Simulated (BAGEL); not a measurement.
# Timings for BP2H4F: HF, B3LYP and more

BP2H4F (SMILES FB(P)P) has 8 atoms, and is taken here as neutral and with spin multiplicity 1. A run at the B3LYP/6-31G* level (72 basis functions) took 10 s in BAGEL, on 1 thread of an Arm Neoverse V1. Every run below took under a minute.

Neighbour distances: B–P 1.90 Å, B–F 1.32 Å, P–H 1.38 Å. Single points, run with BAGEL 1.2.2. Settings: 6-31G* (72 functions); density fitting with qzvpp-jkfit. Each run used 1 thread of an Arm Neoverse V1.

| Method | Energy (hartree) | HOMO–LUMO gap (eV) | Dipole (D) | Wall time |
| --- | --- | --- | --- | --- |
| HF | −807.92883 | 12.33 | 1.80 | 1.2 s |
| B3LYP | −809.83659 | 5.73 | 1.79 | 10 s |
| PBE0 | −809.40558 | 6.12 | 1.91 | 11 s |

No ratio to HF is drawn for B3LYP or PBE0, because of a very short run.

The B3LYP run was launched with `BAGEL_NUM_THREADS=1 BAGEL job.json > job.out`.

Each time is the wall time of a single run on a host shared with other jobs, which makes it rough. Results belong to these settings; their convergence is not shown here.
